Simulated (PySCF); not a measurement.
# Timings for C5H6F3P: BP86, PBE0 and more

C5H6F3P (SMILES C#CCP(C)C(F)(F)F) has 15 atoms, and is taken here as neutral and with spin multiplicity 1. An NMR calculation at the PBE0/pcSseg-1 level (190 basis functions) took 28 s in PySCF, on 1 thread of an Intel Xeon 6975P-C (Granite Rapids). Every run below took under a minute.

Neighbour distances: C–P 1.84 to 1.89 Å, C–F 1.34 to 1.35 Å, C–C 1.20 to 1.44 Å, C–H 1.05 to 1.10 Å. NMR calculations, computed with PySCF 2.14.0 (with in-house routines). Settings: density fitting. Each run used 1 thread of an Intel Xeon 6975P-C (Granite Rapids).

| Method | Basis | Mean C shielding (ppm) | Mean H shielding (ppm) | HOMO–LUMO gap (eV) | Wall time | Notes |
| --- | --- | --- | --- | --- | --- | --- |
| BP86 | pcSseg-1 (190 functions) | 115.1 | 29.71 | 5.79 | 28 s |  |
| HSE06 | pcseg-1 (160 functions) | 130.5 | 29.81 | 7.09 | 32 s | also field gradients |
| PBE0 | pcSseg-1 (190 functions) | 120.8 | 29.73 | 7.90 | 28 s | also field gradients and fields on a grid |

No ratio to BP86/pcSseg-1 is drawn for HSE06/pcseg-1 or PBE0/pcSseg-1, since the runs differ in settings.

Times are wall-clock times, each measured once on a host shared with other jobs, which makes it rough. Results belong to these settings; their convergence is not shown here.
